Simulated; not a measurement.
# What PBE and PBE0 cost for Li5Al3

Li5Al3 has 8 atoms, and is taken here as neutral and with spin multiplicity 3, which need not be its ground state. A run at the PBE0-D4/def2-TZVP level (181 basis functions) finished in 15 s, on 4 threads of an Arm Neoverse V2. Every run below took under a minute.

Neighbour distances: Al–Al 2.56 to 2.66 Å, Li–Al 2.55 to 2.74 Å, Li–Li 2.95 Å. Single points, computed with an electronic-structure code. Settings: def2-TZVP (181 functions); unrestricted; no search from other starts. Each one ran with 4 threads of an Arm Neoverse V2.
- PBE-D4 (started from an earlier run): 10 s; energy −764.41207 hartree
- r²SCAN-D4 (started from an earlier run): 26 s; energy −764.81081 hartree
- PBE0-D4: 15 s; energy −764.48818 hartree

No ratio to PBE-D4 is drawn for r²SCAN-D4 or PBE0-D4, because of different settings or a start from an earlier run.

The PBE0-D4 run was launched with `dft run in.yaml --threads 4 --pin off --events-out ev --progress --plain --max-ram 3916MiB`.

Times are wall-clock times, each measured once on a shared host, where other jobs can slow it. The program was a development build of December 2026, and later builds may differ in speed. The results hold for the settings shown, and need not be converged.
